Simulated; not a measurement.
# Timings for SiTe2: PBE, CCSD(T) and more

SiTe2 has 3 atoms, and is taken here with a charge of −1 and with spin multiplicity 2. A run at the CCSD(T)/def2-SVPD level (94 basis functions) took 8.5 s, on 4 threads of an Arm Neoverse V2, building on an earlier run. Every run below took under ten seconds.

Neighbour distances: Si–Te 2.38 Å. Single points, computed with an electronic-structure code. Settings: unrestricted; no search from other starts. Hardware for each run: 4 threads of an Arm Neoverse V2.

| Method | Basis | Energy (hartree) | Correlation energy (hartree) | Wall time | Notes |
| --- | --- | --- | --- | --- | --- |
| PBE-D4 | def2-TZVPD (161 functions) | −825.52753 | – | 2.6 s | core potential; started from an earlier run |
| r²SCAN-D4 | def2-TZVPD (161 functions) | −825.86437 | – | 7.0 s | core potential; started from an earlier run; also forces |
| HF | STO-3G (63 functions) | −13379.83353 | – | 0.85 s |  |
| B3LYP-D4 | def2-TZVPD (161 functions) | −825.87973 | – | 4.7 s | core potential; started from an earlier run |
| PBE0-D4 | def2-TZVPD (161 functions) | −825.58253 | – | 4.0 s | core potential; started from an earlier run |
| r²SCANh-D4 | def2-TZVPD (161 functions) | −825.83952 | – | 7.5 s | core potential; started from an earlier run |
| MP2 | def2-TZVPD (161 functions) | −824.07542 | −1.02074 | 3.5 s | 13 frozen orbitals; core potential; started from an earlier run |
| RPA@PBE | def2-TZVPD (161 functions) | −824.34576 | −1.33578 | 6.0 s | 13 frozen orbitals; core potential; started from an earlier run |
| CCSD(T) | def2-SVPD (94 functions) | −823.30391 | −0.36538 | 8.5 s | 13 frozen orbitals; core potential; started from an earlier run |

No ratio to PBE-D4/def2-TZVPD is drawn for the higher levels, because of different settings or a start from an earlier run. The highest filled level lies above zero in at least one run, where the extra charge is then held only by the finite basis.

The CCSD(T)/def2-SVPD run was launched with `dft run in.yaml --threads 4 --pin off --events-out ev --progress --plain --max-ram 3916MiB`.

Times are wall-clock times, each measured once on a host shared with other jobs, which makes it rough. The program was a development build of December 2026, and later builds may differ in speed. The results hold for the settings shown, and need not be converged.
